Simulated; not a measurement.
# How long does CCSD(T) take for CH11F2NO2Si2?

CH11F2NO2Si2 has 19 atoms, and is taken here as neutral and with spin multiplicity 1. A run at the CCSD(T)/def2-TZVPP level (424 basis functions) took 30 s, on one NVIDIA H100 GPU and 4 threads of an AMD EPYC 7R13 (Zen 3). Every run below took under a minute.

Neighbour distances include: Si–F 1.61 to 1.65 Å, Si–O 1.65 to 1.96 Å, Si–N 1.82 Å, Si–C 1.86 Å. No bond of normal length joins CH9F2NOSi2 and H2O, which come within 1.22 Å. The geometry comes from a search for a transition state. Single points, computed with an electronic-structure code.

| Method | Basis | Energy (hartree) | Correlation energy (hartree) | HOMO–LUMO gap (eV) | Wall time | Hardware | Notes |
| --- | --- | --- | --- | --- | --- | --- | --- |
| LDA | def2-TZVPP (424 functions) | −1023.52689 | – | – | 2.6 s | 1 × NVIDIA H100 + 4 threads, AMD EPYC 7R13 (Zen 3) |  |
| PBE-D4 | def2-TZVPP (424 functions) | −1028.27536 | – | – | 2.8 s | 1 × NVIDIA H100 + 4 threads, AMD EPYC 7R13 (Zen 3) |  |
| B97M-V | def2-TZVPP (424 functions) | −1028.76621 | – | – | 6.5 s | 1 × NVIDIA H100 + 4 threads, AMD EPYC 7R13 (Zen 3) |  |
| r²SCAN-D4 | def2-TZVPP (424 functions) | −1028.79244 | – | – | 4.4 s | 1 × NVIDIA H100 + 4 threads, AMD EPYC 7R13 (Zen 3) |  |
| HF | STO-3G (59 functions) | −1012.56642 | – | – | 0.86 s | 4 threads, AMD EPYC 7R13 (Zen 3) |  |
| B3LYP-D4 | def2-TZVPP (424 functions) | −1029.12111 | – | – | 3.3 s | 1 × NVIDIA H100 + 4 threads, AMD EPYC 7R13 (Zen 3) |  |
| PBE0-D4 | def2-TZVPP (424 functions) | −1028.34391 | – | 8.60 | 4.0 s | 1 × NVIDIA H100 + 4 threads, AMD EPYC 7R13 (Zen 3) |  |
| ωB97M-V | def2-TZVPP (424 functions) | −1028.85467 | – | – | 4.4 s | 1 × NVIDIA H100 + 4 threads, AMD EPYC 7R13 (Zen 3) |  |
| B2PLYP | def2-TZVPP (424 functions) | −1028.51847 | – | – | 3.8 s | 1 × NVIDIA H100 + 4 threads, AMD EPYC 7R13 (Zen 3) | 16 frozen orbitals |
| MP2 | def2-QZVPP (812 functions) | −1027.48317 | −1.82902 | – | 7.0 s | 1 × NVIDIA H100 + 4 threads, AMD EPYC 7R13 (Zen 3) | 16 frozen orbitals |
| RPA@PBE | def2-TZVPP (424 functions) | −1028.18050 | −2.67495 | – | 5.5 s | 1 × NVIDIA H100 + 4 threads, AMD EPYC 7R13 (Zen 3) | 16 frozen orbitals |
| CCSD(T) | def2-TZVPP (424 functions) | −1027.41240 | −1.79796 | – | 30 s | 1 × NVIDIA H100 + 4 threads, AMD EPYC 7R13 (Zen 3) | 16 frozen orbitals |

No ratio to PBE-D4/def2-TZVPP is drawn for the higher levels, because of different settings or a GPU on a shared host.

The CCSD(T)/def2-TZVPP run was launched with `dft run in.yaml --threads 4 --pin off --events-out ev --progress --plain --max-ram 46080MiB --backend cuda --devices 0, --max-vram 37GiB`.

Each time is the wall time of a single run on a host shared with other jobs, which makes it rough. Other jobs may have used the GPU too. The times of the program are those of a development build of December 2026. Unless noted, its times include a search for a lower state from other starts. The results hold for the settings shown, and need not be converged.
